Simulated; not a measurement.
# How long does r²SCAN take for C3HFK?

C3HFK has 6 atoms, and is taken here as neutral and with spin multiplicity 2. A run at the r²SCAN-D4/def2-SVP level (85 basis functions) finished in 3.6 s, on 2 threads of an Intel Xeon at 2.7 GHz. Every run below took under ten seconds.

Neighbour distances: K–C 2.56 to 3.29 Å, C–F 1.34 Å, C–C 1.35 to 1.52 Å, C–H 1.08 Å. Single points, computed with an electronic-structure code. Settings: unrestricted. Each one ran with 2 threads of an Intel Xeon at 2.7 GHz.
- r²SCAN-D4 (def2-SVP, 85 functions; no search from other starts): 3.6 s; energy −814.12957 hartree
- HF (STO-3G, 34 functions): 0.94 s; energy −803.68495 hartree

No cost ratio is given, since the runs differ in settings.

The r²SCAN-D4/def2-SVP run was launched with `dft run input.yaml --threads 2 --pin off --max-ram 4350MiB --events-out events.jsonl --progress --plain --runs-dir runs`.

Each time is the wall time of a single run on a shared host, where other jobs can slow it. The times of the program are those of a development build of December 2026. Unless noted, its times include a search for a lower state from other starts. The results hold for the settings shown, and need not be converged.
